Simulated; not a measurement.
# What HF and r²SCAN cost for C5H8F2S

C5H8F2S (SMILES CSC1(F)CCC1F) has 16 atoms, and is taken here as neutral and with spin multiplicity 1. A run at the r²SCAN-D4/def2-SVP level (156 basis functions) finished in 2.8 s, on 4 threads of an Arm Neoverse V1. Every run below took under ten seconds.

Neighbour distances: C–S 1.82 Å, C–F 1.36 to 1.37 Å, C–C 1.53 to 1.55 Å, C–H 1.08 to 1.09 Å. Single points, computed with an electronic-structure code. Each run used 4 threads of an Arm Neoverse V1.

| Method | Basis | Energy (hartree) | Wall time | Notes |
| --- | --- | --- | --- | --- |
| r²SCAN-D4 | def2-SVP (156 functions) | −792.53719 | 2.8 s | no search from other starts |
| HF | STO-3G (52 functions) | −780.93862 | 0.24 s |  |

No ratio is drawn from the two times, since the runs differ in settings.

The r²SCAN-D4/def2-SVP run was launched with `dft run input.yaml --threads 4 --pin off --max-ram 7830MiB --events-out events.jsonl --progress --plain --runs-dir runs`.

Times are wall-clock times, each measured once on a shared host, where other jobs can slow it. The times of the program are those of a development build of December 2026. Unless noted, its times include a search for a lower state from other starts. Results belong to these settings; their convergence is not shown here.
